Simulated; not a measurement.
# CH3GeLi2 at 3 levels of theory: results, times and hardware

CH3GeLi2 has 7 atoms, and is taken here with a charge of −1 and with spin multiplicity 1. A run at the CCSD(T)/def2-SVPD level (106 basis functions) finished in 8.7 s, on 2 threads of an Intel Xeon 6975P-C (Granite Rapids). Every run below took under ten seconds.

Neighbour distances include: Ge–C 1.89 Å, Li–Ge 2.67 Å, Li–C 2.27 Å, Li–Li 2.25 Å. Single points, computed with an electronic-structure code. Hardware for each run: 2 threads of an Intel Xeon 6975P-C (Granite Rapids).

| Method | Basis | Energy (hartree) | Correlation energy (hartree) | HOMO–LUMO gap (eV) | Wall time | Notes |
| --- | --- | --- | --- | --- | --- | --- |
| PBE0 | def2-TZVPD (152 functions) | −2131.60318 | – | 1.71 | 1.8 s | also forces |
| MP2 | def2-TZVPPD (186 functions) | −2130.38765 | −0.54654 | – | 2.6 s | 10 frozen orbitals |
| CCSD(T) | def2-SVPD (106 functions) | −2129.99945 | −0.47771 | – | 8.7 s | 10 frozen orbitals |

No ratio to PBE0/def2-TZVPD is drawn for MP2/def2-TZVPPD or CCSD(T)/def2-SVPD, since the runs differ in settings. The highest filled level lies above zero in at least one run, where the extra charge is then held only by the finite basis.

The CCSD(T)/def2-SVPD run was launched with `dft run input.yaml --threads 2 --pin off --max-ram 4350MiB --events-out events.jsonl --progress --plain --runs-dir runs`.

Times are wall-clock times, each measured once on a host shared with other jobs, which makes it rough. The program was a development build of December 2026, and later builds may differ in speed. Unless noted, its times include a search for a lower state from other starts. The results hold for the settings shown, and need not be converged.
